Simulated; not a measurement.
# Ga2H4 at 3 levels of theory: results, times and hardware

Ga2H4 has 6 atoms, and is taken here as neutral and with spin multiplicity 3, which need not be its ground state. A run at the PBE0-D4/def2-TZVPD level (144 basis functions) finished in 2.7 s, on 4 threads of an Arm Neoverse V1. Every run below took under ten seconds.

Neighbour distances: Ga–Ga 2.38 Å, Ga–H 1.61 Å. Single points, run with an electronic-structure code. Settings: def2-TZVPD (144 functions); unrestricted; no search from other starts. Hardware for each run: 4 threads of an Arm Neoverse V1.
- PBE-D4 (started from an earlier run): 1.9 s; energy −3851.39694 hartree
- r²SCAN-D4 (started from an earlier run): 4.6 s; energy −3851.96506 hartree
- PBE0-D4: 2.7 s; energy −3851.47460 hartree

No ratio to PBE-D4 is drawn for r²SCAN-D4 or PBE0-D4, because of different settings or a start from an earlier run.

The PBE0-D4 run was launched with `dft run in.yaml --threads 4 --pin off --events-out ev --progress --plain --max-ram 3916MiB`.

Times are wall-clock times, each measured once on a host shared with other jobs, which makes it rough. The program was a development build of December 2026, and later builds may differ in speed. The results hold for the settings shown, and need not be converged.
